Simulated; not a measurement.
# How long does RPA@PBE take for Ir4?

Ir4 has 4 atoms, and is taken here as neutral and with spin multiplicity 3, which need not be its ground state. A run at the RPA@PBE/def2-TZVP level (160 basis functions) needed 18 s, on 4 threads of an Arm Neoverse V1, building on an earlier run. Every run below took under five minutes.

Neighbour distances: Ir–Ir 2.36 to 2.45 Å. Single points, computed with an electronic-structure code. Settings: def2-TZVP (160 functions); unrestricted; no search from other starts; core potential; started from an earlier run. Each one ran with 4 threads of an Arm Neoverse V1.

| Method | Energy (hartree) | Correlation energy (hartree) | Wall time | Notes |
| --- | --- | --- | --- | --- |
| LDA | −416.81487 | – | 10 s |  |
| PBE-D4 | −417.57935 | – | 20 s |  |
| r²SCAN-D4 | −417.53870 | – | 51 s |  |
| HF | −413.70342 | – | 42 s |  |
| B3LYP-D4 | −417.46182 | – | 31 s |  |
| HSE06-D4 | −417.26742 | – | 30 s |  |
| PBE0-D4 | −417.26489 | – | 31 s |  |
| PBE-QIDH | −416.54292 | – | 79 s | no frozen orbitals |
| MP2 | −415.41052 | −1.70710 | 64 s | no frozen orbitals |
| RPA@PBE | −415.94790 | −2.55364 | 18 s | no frozen orbitals |

No ratio to PBE-D4 is drawn for the higher levels, because of a start from an earlier run. ⟨S²⟩ of the unrestricted determinant reaches 5.06, against 2.00 for a pure spin state.

The RPA@PBE run was launched with `dft run in.yaml --threads 4 --pin off --events-out ev --progress --plain --max-ram 3916MiB`.

Times are wall-clock times, each measured once on a host shared with other jobs, which makes it rough. The times of the program are those of a development build of December 2026. The results hold for the settings shown, and need not be converged.
